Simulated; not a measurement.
# How long does PBE0 take for CH5AlS?

CH5AlS (SMILES [CH3][AlH][SH]) has 8 atoms, and is taken here as neutral and with spin multiplicity 3, which need not be its ground state. A run at the PBE0/def2-TZVPD level (171 basis functions) needed 41 s, on 1 thread of an Arm Neoverse V1.

Neighbour distances include: Al–S 2.20 Å, Al–C 1.95 Å, S–H 1.35 Å, Al–H 1.58 Å. Single point, run with an electronic-structure code. Settings: def2-TZVPD (171 functions); unrestricted. PBE0 took 41 s on 1 thread of an Arm Neoverse V1. Result: energy −681.32135 hartree.

Another geometry was used too. Neighbour distances include: Al–S 2.20 Å, Al–C 1.98 Å, S–H 1.33 Å, Al–H 1.54 Å. Single point, computed with an electronic-structure code. Settings: def2-SVP (75 functions); unrestricted; no search from other starts. r²SCAN-D4 took 5.1 s on 1 thread of an Arm Neoverse V1. Result: energy −681.28661 hartree.

The PBE0/def2-TZVPD run was launched with `dft run input.yaml --threads 1 --pin off --max-ram 2610MiB --events-out events.jsonl --progress --plain --runs-dir runs`.

Times are wall-clock times, each measured once on a host shared with other jobs, which makes it rough. The times of the program are those of a development build of December 2026. Unless noted, its times include a search for a lower state from other starts. Results belong to these settings; their convergence is not shown here.
